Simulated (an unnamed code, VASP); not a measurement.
# How long does r²SCAN take for WPd3N4?

The system is a crystal of composition WPd3N4. A relaxation of cell and atoms at the r²SCAN+rVV10 level (8 atoms, 6×6×6 k mesh) finished in 32 min in VASP, with 1 MPI rank on an Intel Xeon.

Starting cell: 8 atoms, space group I-43m, edges of 4.863 Å, angles of 109.5°, 11.07 Å³ per atom. Relaxation of cell and atoms, run with VASP 6.6.1. Settings: plane waves to 660 eV with PAW (N, Pd, W_sv); a 6×6×6 k mesh; no spin polarisation. r²SCAN+rVV10 took 32 min with 1 MPI rank on an Intel Xeon. Result: relaxed volume 11.38 Å³/atom, no gap.

The time of r²SCAN+rVV10 includes a first relaxation with PBE, which took 5.0 min.

Starting cell: 8 atoms, space group P1, edges of 4.914, 4.898 and 4.791 Å, angles of 108°, 109.5° and 111.2°, 11.06 Å³ per atom. Relaxation of cell and atoms, run with the unnamed code. Settings: plane waves to 420 eV with PAW; a 4×4×4 k mesh; no spin polarisation; PBEsol. Result: relaxed volume 11.51 Å³/atom, no gap.

Each step of the r²SCAN+rVV10 run was launched with `mpirun -np 1 vasp_std > vasp.out`.

Times are wall-clock times, each measured once on a host shared with other jobs, which makes it rough. The unnamed code was a development build of December 2026. The results hold for the settings shown, and need not be converged.
